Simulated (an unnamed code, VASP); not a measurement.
# TiGe2Se4: PBEsol and r²SCAN

The system is a crystal of composition TiGe2Se4. A relaxation of cell and atoms at the r²SCAN+rVV10 level (7 atoms, 6×6×6 k mesh) took 1.9 h in VASP, with 1 MPI rank on an Intel Xeon.

Starting cell: 7 atoms, space group I422, edges of 5.755 Å, angles of 109.2°, 109.2° and 110°, 20.96 Å³ per atom. Relaxation of cell and atoms, computed with VASP 6.6.1. Settings: plane waves to 550 eV with PAW (Ge_d, Se, Ti_sv); a 6×6×6 k mesh; no spin polarisation. r²SCAN+rVV10 took 1.9 h with 1 MPI rank on an Intel Xeon. Result: relaxed volume 21.85 Å³/atom, no gap.

The time of r²SCAN+rVV10 includes a first relaxation with PBE, which took 22 min.

Starting cell: 7 atoms, space group I422, edges of 6.129 Å, angles of 104°, 104° and 121.1°, 24.53 Å³ per atom. Relaxation of cell and atoms, run with the unnamed code. Settings: plane waves to 420 eV with PAW; a 4×4×4 k mesh; no spin polarisation; PBEsol. Result: relaxed volume 20.96 Å³/atom, no gap.

Each step of the r²SCAN+rVV10 run was launched with `mpirun -np 1 vasp_std > vasp.out`.

Times are wall-clock times, each measured once on a host shared with other jobs, which makes it rough. The unnamed code was a development build of December 2026. Results belong to these settings; their convergence is not shown here.
